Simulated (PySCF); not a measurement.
# C5H10BNP2: results and run times by method

C5H10BNP2 (SMILES C=CC1C[P+]1(P)[BH2-]C#N) has 19 atoms, and is taken here as neutral and with spin multiplicity 1. An NMR calculation at the PBE0/pcSseg-1 level (217 basis functions) needed 42 s in PySCF, on 1 thread of an Arm Neoverse V2. Every run below took under a minute.

Neighbour distances include: P–P 2.19 Å, C–P 1.81 to 1.85 Å, B–P 1.95 Å, C–N 1.16 Å. NMR calculations, run with PySCF 2.14.0 (with in-house routines). Settings: pcSseg-1 (217 functions); density fitting. Each run used 1 thread of an Arm Neoverse V2.

| Method | Mean C shielding (ppm) | Mean H shielding (ppm) | HOMO–LUMO gap (eV) | Wall time | Notes |
| --- | --- | --- | --- | --- | --- |
| PBE0 | 92.2 | 27.73 | 6.58 | 42 s | continuum solvent, water |
| WP04 | 83.5 | 28.44 | 5.59 | 42 s |  |

No ratio is drawn from the two times, since the runs differ in settings.

Each time is the wall time of a single run on a shared host, where other jobs can slow it. Results belong to these settings; their convergence is not shown here.
